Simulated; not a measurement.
# The cost of calculations on InGaN2

The system is a periodic cell of composition InGaN2. A run at the HSE06+SOC level (128 atoms, 1×1×1 k mesh) took 14 min, on one NVIDIA GB200 GPU and 8 threads of an Arm Neoverse V2.

Cell: 128 atoms, space group P1, edges of 13.408 Å, angles of 60°, 13.31 Å³ per atom. Single point with forces, populations and analysis of states, run with an electronic-structure code. Settings: plane waves to 420 eV with PAW; a 1×1×1 k mesh; noncollinear spin. HSE06+SOC took 14 min on one NVIDIA GB200 GPU and 8 threads of an Arm Neoverse V2. Result: gap 1.45 eV, largest force 0.180 eV/Å.

Starting cell: 128 atoms, space group P1, edges of 13.414 Å, angles of 60°, 13.33 Å³ per atom. Relaxation of the atoms and part of the cell, run with an electronic-structure code. Further output: populations. Settings: plane waves to 420 eV with PAW; a 1×1×1 shifted k mesh; no spin polarisation. PBEsol took 7.6 s on one NVIDIA GB200 GPU and 8 threads of an Arm Neoverse V2. Result: relaxed volume 13.31 Å³/atom, gap 1.62 eV.

The HSE06+SOC run was launched with `dft run in.yaml --threads 8 --pin off --max-ram 118750MiB --runs-dir r --events-out ev --progress --plain --backend cuda --devices 0, --max-vram 170GiB`.

Times are wall-clock times, each measured once on a host shared with other jobs, which makes it rough. Other jobs may have used the GPU too. The program was a development build of December 2026, and later builds may differ in speed. With spin, its times can include a search for a lower state. Gaps are read on the k mesh, which can miss the band edges. Results belong to these settings; their convergence is not shown here.
